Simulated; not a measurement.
# How long does CCSD(T) take for CH8OSi3?

CH8OSi3 (SMILES O=C[SiH]([SiH3])[SiH3]) has 13 atoms, and is taken here as neutral and with spin multiplicity 1. A run at the CCSD(T)/def2-TZVPP level (300 basis functions) needed 4.7 min, on 4 threads of an Arm Neoverse V1. Every run below took under five minutes.

Neighbour distances include: Si–Si 2.34 Å, Si–C 1.93 Å, C–O 1.20 Å, Si–H 1.48 to 1.49 Å. Single points, computed with an electronic-structure code. Each one ran with 4 threads of an Arm Neoverse V1.

| Method | Basis | Energy (hartree) | Correlation energy (hartree) | HOMO–LUMO gap (eV) | Dipole (D) | Wall time | Notes |
| --- | --- | --- | --- | --- | --- | --- | --- |
| PBE-D4 | def2-TZVPP (300 functions) | −986.08153 | – | 2.81 | 1.84 | 3.8 s | also forces |
| r²SCAN-D4 | def2-TZVPP (300 functions) | −986.51868 | – | 3.24 | 1.95 | 6.5 s | also forces |
| PBE0-D4 | def2-TZVPP (300 functions) | −986.16986 | – | 5.30 | – | 4.9 s |  |
| ωB97M-V | def2-TZVPP (300 functions) | −986.53454 | – | 9.71 | 2.06 | 18 s | also forces |
| ωB97X-V | def2-TZVPP (300 functions) | −986.48596 | – | 9.95 | – | 12 s |  |
| B2PLYP | def2-TZVPP (300 functions) | −986.20466 | – | – | – | 8.5 s | 17 frozen orbitals |
| MP2 | def2-QZVPP (564 functions) | −985.08327 | −0.81788 | – | – | 37 s | 17 frozen orbitals |
| CCSD(T) | def2-TZVPP (300 functions) | −985.09793 | −0.86439 | – | – | 4.7 min | 17 frozen orbitals |

On like hardware and at like settings, r²SCAN-D4/def2-TZVPP took about 1.7 times as long as PBE-D4/def2-TZVPP, and ωB97M-V/def2-TZVPP about 4.7 times. No ratio to PBE-D4/def2-TZVPP is drawn for the other higher levels, since the runs differ in settings.

The CCSD(T)/def2-TZVPP run was launched with `dft run in.yaml --threads 4 --pin off --events-out ev --progress --plain --max-ram 10444MiB`.

Each time is the wall time of a single run on a shared host, where other jobs can slow it. The program was a development build of December 2026, and later builds may differ in speed. Unless noted, its times include a search for a lower state from other starts. The results hold for the settings shown, and need not be converged.
